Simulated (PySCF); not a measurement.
# What LDA and PBE0 cost for C4H8F3NO

C4H8F3NO (SMILES NCCCOC(F)(F)F) has 17 atoms, and is taken here as neutral and with spin multiplicity 1. A TDDFT calculation at the PBE0/def2-SVPD level (256 basis functions) took 51 s in PySCF, on 1 thread of an Arm Neoverse V2.

Neighbour distances include: C–F 1.33 to 1.35 Å, C–O 1.31 to 1.45 Å, C–N 1.45 Å, C–C 1.52 to 1.53 Å. TDDFT calculations with polarisability, run with PySCF 2.14.0 (with in-house routines). Settings: def2-SVPD (256 functions); density fitting. Each run used 1 thread of an Arm Neoverse V2.

| Method | Lowest singlet excitation (eV) | HOMO–LUMO gap (eV) | Wall time | Notes |
| --- | --- | --- | --- | --- |
| LDA | 5.75 | 5.72 | 22 s | 3 singlets and 2 triplets; Tamm–Dancoff; continuum solvent, dimethylsulfoxide |
| PBE0 | 6.36 | 7.78 | 51 s | 6 singlets and 2 triplets; also fields on a grid |

No cost ratio is given, since the runs differ in settings.

Times are wall-clock times, each measured once on a host shared with other jobs, which makes it rough. The results hold for the settings shown, and need not be converged.
